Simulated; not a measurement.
Sr31CoO32 at 2 levels of theory: results, times and hardware

The system is a supercell of composition Sr31CoO32 with a charge of +1 per cell. A run at the HSE06 level (64 atoms, 1×1×1 shifted k mesh) took 17 s, on one NVIDIA GB200 GPU and 8 threads of an Arm Neoverse V2.

Cell: 64 atoms, edges of 10.245 Å, angles of 90°, 16.80 Å³ per atom. Single point with forces, populations and analysis of states, run with an electronic-structure code. Settings: plane waves to 420 eV with PAW; a 1×1×1 shifted k mesh; no spin polarisation; symmetry off. HSE06 took 17 s on one NVIDIA GB200 GPU and 8 threads of an Arm Neoverse V2. Result: gap 3.12 eV, largest force 0.723 eV/Å.

The forces show that the atoms are well away from equilibrium.

Starting cell: 64 atoms, edges of 10.245 Å, angles of 90°, 16.80 Å³ per atom. Its atoms' positions may differ from those above. Relaxation of the atoms, computed with an electronic-structure code. Further output: populations. Settings: plane waves to 420 eV with PAW; a 1×1×1 shifted k mesh; spin-polarised; symmetry off. PBEsol took 19 s on one NVIDIA GB200 GPU and 8 threads of an Arm Neoverse V2. Result: gap 0.41 eV, net moment 4.00 μB.

The HSE06 run was launched with:
    dft run in.yaml --threads 8 --pin off --max-ram 118750MiB --runs-dir r --events-out ev --progress --plain --backend cuda --devices 0, --max-vram 170GiB

Times are wall-clock times, each measured once on a host shared with other jobs, which makes it rough. Other jobs may have used the GPU too. The program was a development build of December 2026, and later builds may differ in speed. With spin, its times can include a search for a lower state. Gaps lie between the cell's highest filled and lowest empty level on the k mesh. Results belong to these settings; their convergence is not shown here.
